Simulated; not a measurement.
# Ge6N4H16 at 5 levels of theory: results, times and hardware

Ge6N4H16 has 26 atoms, and is taken here as neutral and with spin multiplicity 1. A run at the PBE0-D4/def2-SVP level (328 basis functions) took 44 s, on 4 threads of an Arm Neoverse V1, building on an earlier run. Every run below took under a minute.

Neighbour distances: Ge–Ge 2.42 to 2.45 Å, Ge–N 1.84 to 1.88 Å, Ge–H 1.54 to 1.56 Å, N–H 1.02 to 1.03 Å. Single points, run with an electronic-structure code. Settings: no search from other starts. Hardware for each run: 4 threads of an Arm Neoverse V1.

| Method | Basis | Energy (hartree) | HOMO–LUMO gap (eV) | Dipole (D) | Wall time | Notes |
| --- | --- | --- | --- | --- | --- | --- |
| PBE-D4 | def2-SVP (328 functions) | −12686.91034 | 3.84 | – | 14 s | started from an earlier run |
| r²SCAN-D4 | def2-SVP (328 functions) | −12688.91262 | 4.31 | – | 30 s | started from an earlier run |
| HF | 6-31G (230 functions) | −12677.24233 | 11.24 | – | 16 s |  |
| B3LYP-D4 | 6-31G (230 functions) | −12688.91924 | 5.17 | – | 21 s |  |
| PBE0-D4 | def2-SVP (328 functions) | −12687.26312 | 5.85 | 3.91 | 44 s | started from an earlier run; also forces |

On like hardware and at like settings, B3LYP-D4/6-31G took about 1.4 times as long as HF/6-31G. No ratio to HF/6-31G is drawn for PBE0-D4/def2-SVP, since the runs differ in settings.

The PBE0-D4/def2-SVP run was launched with `dft run in.yaml --threads 4 --pin off --events-out ev --progress --plain --max-ram 6963MiB`.

Each time is the wall time of a single run on a shared host, where other jobs can slow it. The times of the program are those of a development build of December 2026. Results belong to these settings; their convergence is not shown here.
